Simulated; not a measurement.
# C3HNNa: results and run times by method

C3HNNa (SMILES [C]1[N]2[Na]3[CH][C]123) has 6 atoms, and is taken here as neutral and with spin multiplicity 2. A run at the r²SCAN-D4/def2-SVP level (76 basis functions) needed 2.8 s, on 2 threads of an Arm Neoverse V1. Every run below took under ten seconds.

Neighbour distances include: Na–N 2.10 Å, Na–C 2.36 to 2.41 Å, C–N 1.28 to 1.44 Å, C–C 1.27 to 1.48 Å. Single points, run with an electronic-structure code. Settings: unrestricted. Hardware for each run: 2 threads of an Arm Neoverse V1.

| Method | Basis | Energy (hartree) | Wall time | Notes |
| --- | --- | --- | --- | --- |
| r²SCAN-D4 | def2-SVP (76 functions) | −331.48075 | 2.8 s | no search from other starts |
| HF | STO-3G (30 functions) | −326.18742 | 0.18 s |  |

No cost ratio is given, since the runs differ in settings. ⟨S²⟩ of the unrestricted determinant reaches 1.02, against 0.75 for a pure spin state.

The r²SCAN-D4/def2-SVP run was launched with `dft run input.yaml --threads 2 --pin off --max-ram 4350MiB --events-out events.jsonl --progress --plain --runs-dir runs`.

Times are wall-clock times, each measured once on a shared host, where other jobs can slow it. The times of the program are those of a development build of December 2026. Unless noted, its times include a search for a lower state from other starts. The results hold for the settings shown, and need not be converged.
